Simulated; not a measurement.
# Timings for C2H5InO: BLYP, CCSD(T) and more

C2H5InO (SMILES C=C[O][InH2]) has 9 atoms, and is taken here as neutral and with spin multiplicity 1. A run at the CCSD(T)/def2-QZVPP level (403 basis functions) needed 24 s, on one NVIDIA H100 GPU and 2 threads of an AMD EPYC 7R13 (Zen 3). Every run below took under a minute.

Neighbour distances include: In–O 2.02 Å, C–O 1.33 Å, C–C 1.33 Å, In–H 1.70 Å. Single points, computed with an electronic-structure code. Settings: core potential.

| Method | Basis | Energy (hartree) | Correlation energy (hartree) | HOMO–LUMO gap (eV) | Dipole (D) | Wall time | Hardware | Notes |
| --- | --- | --- | --- | --- | --- | --- | --- | --- |
| BLYP-D4 | def2-TZVPP (213 functions) | −344.52558 | – | 2.57 | – | 2.3 s | 2 threads, AMD EPYC 7R13 (Zen 3) |  |
| revPBE-D4 | def2-TZVPP (213 functions) | −344.62689 | – | 2.70 | – | 1.9 s | 2 threads, AMD EPYC 7R13 (Zen 3) |  |
| B97M-V | def2-TZVPP (213 functions) | −344.59085 | – | 2.86 | – | 9.0 s | 2 threads, AMD EPYC 7R13 (Zen 3) |  |
| r²SCAN-D4 | def2-TZVPP (213 functions) | −344.59114 | – | 3.11 | 2.15 | 4.6 s | 2 threads, AMD EPYC 7R13 (Zen 3) | also forces |
| HSE06-D4 | def2-TZVPP (213 functions) | −344.41799 | – | 3.71 | – | 2.9 s | 2 threads, AMD EPYC 7R13 (Zen 3) |  |
| PBE0-D4 | def2-TZVPP (213 functions) | −344.42796 | – | 4.46 | – | 2.7 s | 2 threads, AMD EPYC 7R13 (Zen 3) |  |
| ωB97X-V | def2-TZVPP (213 functions) | −344.53370 | – | 8.52 | – | 7.5 s | 2 threads, AMD EPYC 7R13 (Zen 3) |  |
| B2PLYP | def2-TZVPP (213 functions) | −344.26717 | – | – | – | 6.0 s | 2 threads, AMD EPYC 7R13 (Zen 3) | 7 frozen orbitals |
| RPA@PBE | def2-TZVPP (213 functions) | −344.01783 | −1.33423 | – | – | 6.5 s | 2 threads, AMD EPYC 7R13 (Zen 3) | 7 frozen orbitals |
| CCSD(T) | def2-TZVPP (213 functions) | −343.65281 | −0.90753 | – | – | 3.8 s | 1 × NVIDIA H100 + 2 threads, AMD EPYC 7R13 (Zen 3) | 7 frozen orbitals |
| CCSD(T) | def2-QZVPP (403 functions) | −343.86692 | −1.11262 | – | – | 24 s | 1 × NVIDIA H100 + 2 threads, AMD EPYC 7R13 (Zen 3) | 7 frozen orbitals |

With matching settings and hardware, PBE0-D4/def2-TZVPP took about 1.2 times as long as BLYP-D4/def2-TZVPP, B2PLYP/def2-TZVPP about 2.6 times and RPA@PBE/def2-TZVPP about 2.8 times. No ratio to BLYP-D4/def2-TZVPP is drawn for r²SCAN-D4/def2-TZVPP, CCSD(T)/def2-TZVPP or CCSD(T)/def2-QZVPP, since the runs differ in hardware or settings.

The CCSD(T)/def2-QZVPP run was launched with `dft run in.yaml --threads 2 --pin off --events-out ev --progress --plain --max-ram 22528MiB --backend cuda --devices 0, --max-vram 18GiB`.

Times are wall-clock times, each measured once on a shared host, where other jobs can slow it. Other jobs may have used the GPU too. The times of the program are those of a development build of December 2026. Unless noted, its times include a search for a lower state from other starts. The results hold for the settings shown, and need not be converged.
